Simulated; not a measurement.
# The cost of calculations on NiSi3

The system is a crystal of composition NiSi3. A run at the r²SCAN level (4 atoms, 12×12×12 k mesh) took 16 s, on 1 thread of an Arm Neoverse V1. Every run below took under a minute.

Cell: 4 atoms, space group Fm-3m, edges of 4.224 Å, angles of 60°, 13.32 Å³ per atom. Single points with forces and stress, computed with an electronic-structure code. Settings: a 12×12×12 k mesh. Hardware for each run: 1 thread of an Arm Neoverse V1.
- PBE (plane waves to 420 eV with PAW; spin-polarised; also populations): 20 s; no gap, pressure 0.0 GPa
- r²SCAN (plane waves to 500 eV with PAW; no spin polarisation): 16 s; no gap, pressure −4.7 GPa

No ratio is drawn from the two times, since the runs differ in settings.

The r²SCAN run was launched with `dft run input.yaml --threads 1 --pin off --max-ram 2560MiB --backend cpu --events-out ev --progress --plain --runs-dir out`.

Times are wall-clock times, each measured once on a host shared with other jobs, which makes it rough. The program was a development build of December 2026, and later builds may differ in speed. Some runs may not have reached the lowest state. Results belong to these settings; their convergence is not shown here.
